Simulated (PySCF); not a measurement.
# The cost of calculations on CDyO3

CDyO3 has 5 atoms, and is taken here with a charge of +1 and with spin multiplicity 1. A run at the B3LYP level (89 basis functions) finished in 3.4 s in PySCF, on 2 threads of an Arm Neoverse V1, building on an earlier run.

Neighbour distances: Dy–O 2.00 Å, Dy–C 2.51 Å, C–O 1.17 to 1.38 Å. Single points with forces, run with PySCF 2.14.0. Settings: Dy lcecp-1-SVP with ECP55, O def2-SVP, C def2-SVP (89 functions); density fitting; 9 f electrons in the core, outside the multiplicity; started from an earlier run. Each run used 2 threads of an Arm Neoverse V1.

| Method | Energy (hartree) | HOMO–LUMO gap (eV) | Wall time |
| --- | --- | --- | --- |
| BLYP | −300.43064 | 1.77 | 4.2 s |
| HF | −298.73385 | 10.39 | 2.1 s |
| B3LYP | −300.49123 | 3.59 | 3.4 s |
| TPSSh | −300.48289 | 3.14 | 4.9 s |

No ratio to BLYP is drawn for B3LYP or TPSSh, because of a start from an earlier run.

The B3LYP run was launched with `OMP_NUM_THREADS=2 python run.py`.

Each time is the wall time of a single run on a host shared with other jobs, which makes it rough. Results belong to these settings; their convergence is not shown here.
